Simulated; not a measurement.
# The cost of calculations on C6H5ClN2

C6H5ClN2 (SMILES N=Cc1ncccc1Cl) has 14 atoms, and is taken here as neutral and with spin multiplicity 1. A run at the CCSD(T)/def2-SVP level (155 basis functions) finished in 38 s, on 4 threads of an Arm Neoverse V2.

Neighbour distances include: C–Cl 1.75 Å, C–N 1.27 to 1.34 Å, C–C 1.39 to 1.49 Å, N–H 1.03 Å. Single points, computed with an electronic-structure code. Hardware for each run: 4 threads of an Arm Neoverse V2.

| Method | Basis | Energy (hartree) | Correlation energy (hartree) | Wall time | Notes |
| --- | --- | --- | --- | --- | --- |
| MP2 | def2-TZVPP (360 functions) | −800.14780 | −1.52187 | 11 s | 13 frozen orbitals |
| CCSD(T) | def2-SVP (155 functions) | −799.42090 | −1.33150 | 38 s | 13 frozen orbitals |

No cost ratio is given, since the runs differ in settings.

Another geometry was used too. Neighbour distances include: C–Cl 1.73 Å, C–N 1.26 to 1.33 Å, C–C 1.38 to 1.47 Å, N–H 1.02 Å. Single point, computed with an electronic-structure code. Settings: def2-SVP (155 functions); no search from other starts. r²SCAN-D4 took 1.9 s on 4 threads of an Arm Neoverse V2. Result: energy −800.71298 hartree.

The CCSD(T)/def2-SVP run was launched with `dft run input.yaml --threads 4 --pin off --max-ram 7830MiB --events-out events.jsonl --progress --plain --runs-dir runs`.

Each time is the wall time of a single run on a shared host, where other jobs can slow it. The program was a development build of December 2026, and later builds may differ in speed. Unless noted, its times include a search for a lower state from other starts. Results belong to these settings; their convergence is not shown here.
